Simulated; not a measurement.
# How long does HSE06 take for Al48HO72?

The system is a supercell of composition Al48HO72 with a charge of +1 per cell. A run at the HSE06 level (121 atoms, 1×1×1 shifted k mesh) took 85 s, on one NVIDIA H100 GPU and 2 threads of an AMD EPYC 7R13 (Zen 3).

Cell: 121 atoms, edges of 9.548, 9.548 and 13.014 Å, angles of 90°, 90° and 120°, 8.49 Å³ per atom. Single points with forces, populations and analysis of states, run with an electronic-structure code. Settings: a 1×1×1 shifted k mesh; no spin polarisation; symmetry off.

| Method | Basis | Gap (eV) | Largest force (eV/Å) | Wall time | Hardware |
| --- | --- | --- | --- | --- | --- |
| LDA | PAW, 420 eV | 7.03 | 0.075 | 9.4 s | 1 × NVIDIA H100 + 4 threads, AMD EPYC 7R13 (Zen 3) |
| PBE | PAW, 420 eV | 7.11 | 0.268 | 8.6 s | 1 × NVIDIA H100 + 4 threads, AMD EPYC 7R13 (Zen 3) |
| r²SCAN | PAW, 500 eV | 8.01 | 0.692 | 12 s | 1 × NVIDIA H100 + 4 threads, AMD EPYC 7R13 (Zen 3) |
| HSE06 | PAW, 420 eV | 9.03 | 0.843 | 85 s | 1 × NVIDIA H100 + 2 threads, AMD EPYC 7R13 (Zen 3) |
| PBE0 | PAW, 420 eV | 9.79 | 0.851 | 45 s | 1 × NVIDIA H100 + 4 threads, AMD EPYC 7R13 (Zen 3) |

No ratio to PBE is drawn for r²SCAN, HSE06 or PBE0, because of different hardware or settings or a GPU on a shared host. The gap is 1.92 eV wider with HSE06 than with PBE.

Starting cell: 121 atoms, edges of 9.548, 9.548 and 13.014 Å, angles of 90°, 90° and 120°, 8.49 Å³ per atom. Its atoms' positions may differ from those above. Relaxation of the atoms, computed with an electronic-structure code. Further output: populations and analysis of states. Settings: plane waves to 420 eV with PAW; a 1×1×1 shifted k mesh; no spin polarisation; symmetry off. HSE06 took 37 s on one NVIDIA GB200 GPU and 8 threads of an Arm Neoverse V2. Result: gap 9.04 eV.

The HSE06 (single point) run was launched with `dft run in.yaml --threads 2 --pin off --max-ram 30400MiB --runs-dir r --events-out ev --progress --plain --backend cuda --devices 0, --max-vram 18GiB`.

Each time is the wall time of a single run on a shared host, where other jobs can slow it. Other jobs may have used the GPU too. The program was a development build of December 2026, and later builds may differ in speed. Gaps lie between the cell's highest filled and lowest empty level on the k mesh. The 1×1×1 mesh is coarse, and a denser one would cost more. Results belong to these settings; their convergence is not shown here.
